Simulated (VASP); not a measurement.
# ErC at 2 levels of theory: results, times and hardware

The system is a crystal of composition ErC. A run at the r²SCAN level (2 atoms, 12×12×12 k mesh) finished in 32 min in VASP, with 1 MPI rank on an AMD EPYC (Zen 5).

Cell: 2 atoms, space group F-43m, edges of 3.806 Å, angles of 60°, 19.49 Å³ per atom. Single points with populations, computed with VASP 6.6.1. Settings: a 12×12×12 k mesh; spin-polarised. Hardware for each run: 1 MPI rank on an AMD EPYC (Zen 5).

| Method | Basis | Gap (eV) | Pressure (GPa) | Net moment (μB) | Wall time | Notes |
| --- | --- | --- | --- | --- | --- | --- |
| PBE | PAW (C, Er), 600 eV | none | 0.5 | 2.03 | 6.0 min | also fields on a grid |
| r²SCAN | PAW (C, Er), 800 eV | none | 0.0 | 2.00 | 32 min |  |

No ratio is drawn from the two times, since the runs differ in settings. The time of r²SCAN includes a first step with PBE, which took 16 min.

Each step of the r²SCAN run was launched with `mpirun -np 1 vasp_std > vasp.out`.

Times are wall-clock times, each measured once on a shared host, where other jobs can slow it. Some runs may not have reached the lowest state. The results hold for the settings shown, and need not be converged.
